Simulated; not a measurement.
# CCuFSn at 3 levels of theory: results, times and hardware

CCuFSn (SMILES F[C]1=[Sn+][Cu-]1) has 4 atoms, and is taken here as neutral and with spin multiplicity 1. A run at the CCSD(T)/def2-TZVP level (157 basis functions) finished in 89 s, on 1 thread of an Intel Xeon 6975P-C (Granite Rapids). Every run below took under five minutes.

Neighbour distances: Cu–Sn 2.53 Å, Sn–C 2.03 Å, Cu–C 1.90 Å, C–F 1.32 Å. Single points, computed with an electronic-structure code. Settings: core potential. Hardware for each run: 1 thread of an Intel Xeon 6975P-C (Granite Rapids).
- PBE0 (def2-TZVPD, 181 functions; also forces): 7.2 s; energy −1992.38521 hartree, HOMO–LUMO gap 3.22 eV, dipole 2.14 D
- CCSD(T) (def2-TZVP, 157 functions; 11 frozen orbitals): 89 s; energy −1990.90262 hartree, correlation energy −1.37397 hartree

No cost ratio is given, since the runs differ in settings.

Another geometry was used too. Neighbour distances: Cu–Sn 2.59 Å, Sn–C 1.96 Å, Cu–C 2.00 Å, C–F 1.36 Å. Single point, run with an electronic-structure code. Settings: def2-SVP (85 functions); no search from other starts; core potential. r²SCAN-D4 took 1.4 s on 1 thread of an Intel Xeon 6975P-C (Granite Rapids). Result: energy −1992.35295 hartree, HOMO–LUMO gap 1.97 eV.

The CCSD(T)/def2-TZVP run was launched with `dft run input.yaml --threads 1 --pin off --max-ram 2610MiB --events-out events.jsonl --progress --plain --runs-dir runs`.

Times are wall-clock times, each measured once on a shared host, where other jobs can slow it. The times of the program are those of a development build of December 2026. Unless noted, its times include a search for a lower state from other starts. Results belong to these settings; their convergence is not shown here.
